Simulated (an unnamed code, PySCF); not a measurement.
# Timings for CH5AsS: PBE, CCSD(T) and more

CH5AsS (SMILES CS[AsH2]) has 8 atoms, and is taken here as neutral and with spin multiplicity 1. A run at the CCSD(T)/def2-TZVPP level (191 basis functions) needed 22 s in the unnamed code, on 2 threads of an AMD EPYC 9R45 (Zen 5).

Neighbour distances: As–S 2.23 Å, C–S 1.81 Å, As–H 1.52 Å, C–H 1.09 Å. Single points, run with the unnamed code. Each one ran with 2 threads of an AMD EPYC 9R45 (Zen 5).

| Method | Basis | Energy (hartree) | Correlation energy (hartree) | HOMO–LUMO gap (eV) | Dipole (D) | Wall time | Notes |
| --- | --- | --- | --- | --- | --- | --- | --- |
| BLYP-D4 | def2-TZVPP (191 functions) | −2675.24353 | – | 4.12 | – | 0.80 s |  |
| revPBE-D4 | def2-TZVPP (191 functions) | −2674.97144 | – | 4.22 | – | 0.80 s |  |
| B97M-V | def2-TZVPP (191 functions) | −2674.70080 | – | 4.78 | – | 2.8 s |  |
| r²SCAN-D4 | def2-TZVPP (191 functions) | −2675.15226 | – | 4.62 | 1.10 | 1.6 s | also forces |
| HSE06-D4 | def2-TZVPP (191 functions) | −2674.74850 | – | 5.48 | – | 1.3 s |  |
| PBE0-D4 | def2-TZVPP (191 functions) | −2674.75721 | – | 6.25 | – | 1.2 s |  |
| ωB97X-V | def2-TZVPP (191 functions) | −2674.93415 | – | 10.69 | – | 2.8 s |  |
| B2PLYP | def2-TZVPP (191 functions) | −2674.67080 | – | – | – | 1.9 s | 15 frozen orbitals |
| MP2 | def2-QZVPP (366 functions) | −2673.53897 | −0.93982 | – | – | 7.5 s | 15 frozen orbitals |
| RPA@PBE | def2-TZVPP (191 functions) | −2673.53690 | −1.04399 | – | – | 1.6 s | 15 frozen orbitals |
| CCSD(T) | def2-TZVPP (191 functions) | −2673.23547 | −0.69511 | – | – | 22 s | 15 frozen orbitals |

On like hardware and at like settings, B2PLYP/def2-TZVPP took about 0.71 times as long as B97M-V/def2-TZVPP, RPA@PBE/def2-TZVPP about 0.58 times and CCSD(T)/def2-TZVPP about 7.8 times. A ratio under one can come from fewer iterations or a quieter host. No ratio to B97M-V/def2-TZVPP is drawn for MP2/def2-QZVPP, since the runs differ in settings.

Neighbour distances: As–S 2.23 Å, C–S 1.81 Å, As–H 1.52 Å, C–H 1.09 Å. Single points, computed with PySCF 2.14.0. Each one ran with 1 thread of an Intel Xeon at 2.7 GHz.

| Method | Basis | Energy (hartree) | Correlation energy (hartree) | HOMO–LUMO gap (eV) | Dipole (D) | Notes |
| --- | --- | --- | --- | --- | --- | --- |
| PBE | 6-311G** (118 functions) | −2674.59915 | – | 4.11 | 1.18 | also forces |
| HF | def2-SVP (89 functions) | −2672.07422 | – | 12.79 | 1.18 | also forces |
| PBE0 | def2-SVP (89 functions) | −2674.28880 | – | 6.37 | 1.05 | also forces |
| MP2 | def2-SVPD (125 functions) | −2672.62418 | −0.54021 | – | – | 15 frozen orbitals; also forces |
| CCSD(T) | def2-SVPD (125 functions) | −2672.68238 | −0.59841 | – | – | 15 frozen orbitals |

MP2/def2-SVPD gives 90 % of the correlation energy of CCSD(T)/def2-SVPD.

The CCSD(T)/def2-TZVPP run was launched with `dft run in.yaml --threads 2 --pin off --events-out ev --progress --plain --max-ram 4352MiB`.

Times are wall-clock times, each measured once on a shared host, where other jobs can slow it. The times of the unnamed code are those of a development build of December 2026. Unless noted, its times include a search for a lower state from other starts. Results belong to these settings; their convergence is not shown here.
